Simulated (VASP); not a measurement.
# What PBE and r²SCAN cost for NaSbF5

The system is a supercell of composition NaSbF5. A run at the r²SCAN level (7 atoms, 4×4×4 k mesh) finished in 14 min in VASP, with 1 MPI rank on an Intel Xeon.

Cell: 7 atoms, edges of 5.858 Å, angles of 60°, 20.30 Å³ per atom. Single point with forces and stress, run with VASP 6.6.1. Settings: plane waves to 580 eV with PAW (F, Na_pv, Sb); a 4×4×4 k mesh; no spin polarisation. r²SCAN took 14 min with 1 MPI rank on an Intel Xeon. Result: no gap, pressure 6.9 GPa, largest force 5.441 eV/Å.

The forces show that the atoms are well away from equilibrium. The time of r²SCAN includes a first step with PBE, which took 4.6 min.

Another structure of this composition: 7 atoms, edges of 5.877, 5.861 and 5.904 Å, angles of 60.3°, 60.4° and 60.5°, 20.73 Å³ per atom. Single point with forces and stress, run with VASP 6.6.1. Settings: plane waves to 520 eV with PAW (F, Na_pv, Sb); a 4×4×4 shifted k mesh; no spin polarisation. PBE took 3.6 min with 1 MPI rank on an AMD EPYC 9R14 (Zen 4). Result: no gap, pressure 21.3 GPa, largest force 20.743 eV/Å.

The forces show that the atoms are well away from equilibrium.

Each step of the r²SCAN run was launched with `mpirun -np 1 vasp_std > vasp.out`.

Times are wall-clock times, each measured once on a shared host, where other jobs can slow it. Results belong to these settings; their convergence is not shown here.
